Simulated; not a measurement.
# How long does r²SCAN take for C4H8F2OS?

C4H8F2OS (SMILES CC(C(F)F)S(C)=O) has 16 atoms, and is taken here as neutral and with spin multiplicity 1. A run at the r²SCAN-D4/def2-SVP level (156 basis functions) finished in 2.3 s, on 4 threads of an Arm Neoverse V1. Every run below took under ten seconds.

Neighbour distances include: S–O 1.46 Å, C–S 1.84 to 1.89 Å, C–F 1.36 Å, C–C 1.52 Å. Single points, computed with an electronic-structure code. Each one ran with 4 threads of an Arm Neoverse V1.
- r²SCAN-D4 (def2-SVP, 156 functions; no search from other starts): 2.3 s; energy −829.60042 hartree
- HF (STO-3G, 52 functions): 0.24 s; energy −817.20819 hartree

No cost ratio is given, since the runs differ in settings.

The r²SCAN-D4/def2-SVP run was launched with `dft run input.yaml --threads 4 --pin off --max-ram 7830MiB --events-out events.jsonl --progress --plain --runs-dir runs`.

Each time is the wall time of a single run on a shared host, where other jobs can slow it. The program was a development build of December 2026, and later builds may differ in speed. Unless noted, its times include a search for a lower state from other starts. The results hold for the settings shown, and need not be converged.
